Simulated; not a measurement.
# Timings for C3H10BFO: LDA, CCSD(T) and more

C3H10BFO (SMILES C[OH+][B-](C)(C)F) has 16 atoms, and is taken here as neutral and with spin multiplicity 1. A run at the CCSD(T)/def2-SVP level (134 basis functions) took 6.0 s, on 4 threads of an Intel Xeon 6975P-C (Granite Rapids).

Neighbour distances include: C–O 1.43 Å, B–F 1.39 Å, B–O 1.77 Å, B–C 1.59 Å. Single points, run with an electronic-structure code. Each run used 4 threads of an Intel Xeon 6975P-C (Granite Rapids).

| Method | Basis | Energy (hartree) | Correlation energy (hartree) | HOMO–LUMO gap (eV) | Dipole (D) | Wall time | Notes |
| --- | --- | --- | --- | --- | --- | --- | --- |
| LDA | def2-TZVPP (326 functions) | −317.84526 | – | 5.68 | – | 1.1 s |  |
| BLYP-D4 | def2-TZVPP (326 functions) | −320.36379 | – | 5.64 | – | 1.7 s |  |
| B97M-V | def2-TZVPP (326 functions) | −320.41341 | – | 6.41 | – | 6.0 s |  |
| r²SCAN-D4 | def2-TZVPP (326 functions) | −320.28766 | – | 6.68 | 3.73 | 3.2 s | also forces |
| CAM-B3LYP-D4 | def2-TZVPP (326 functions) | −320.33398 | – | 10.38 | – | 2.8 s |  |
| HSE06-D4 | def2-TZVPP (326 functions) | −320.08361 | – | 7.34 | – | 2.6 s |  |
| PBE0-D4 | def2-TZVPP (326 functions) | −320.10159 | – | 8.12 | – | 2.4 s |  |
| B2PLYP | def2-TZVPP (326 functions) | −320.21088 | – | – | – | 4.7 s | 6 frozen orbitals |
| MP2 | def2-TZVPP (326 functions) | −319.75709 | −1.14771 | – | – | 3.4 s | 6 frozen orbitals |
| RPA@PBE | def2-TZVPP (326 functions) | −320.41409 | −1.86782 | – | – | 5.0 s | 6 frozen orbitals |
| CCSD(T) | def2-SVP (134 functions) | −319.23469 | −0.99733 | – | – | 6.0 s | 6 frozen orbitals |

With matching settings and hardware, B2PLYP/def2-TZVPP took about 4.2 times as long as LDA/def2-TZVPP, MP2/def2-TZVPP about 3.1 times and RPA@PBE/def2-TZVPP about 4.6 times. No ratio to LDA/def2-TZVPP is drawn for r²SCAN-D4/def2-TZVPP or CCSD(T)/def2-SVP, since the runs differ in settings.

The CCSD(T)/def2-SVP run was launched with `dft run in.yaml --threads 4 --pin off --events-out ev --progress --plain --max-ram 11315MiB`.

Each time is the wall time of a single run on a host shared with other jobs, which makes it rough. The times of the program are those of a development build of December 2026. Unless noted, its times include a search for a lower state from other starts. Results belong to these settings; their convergence is not shown here.
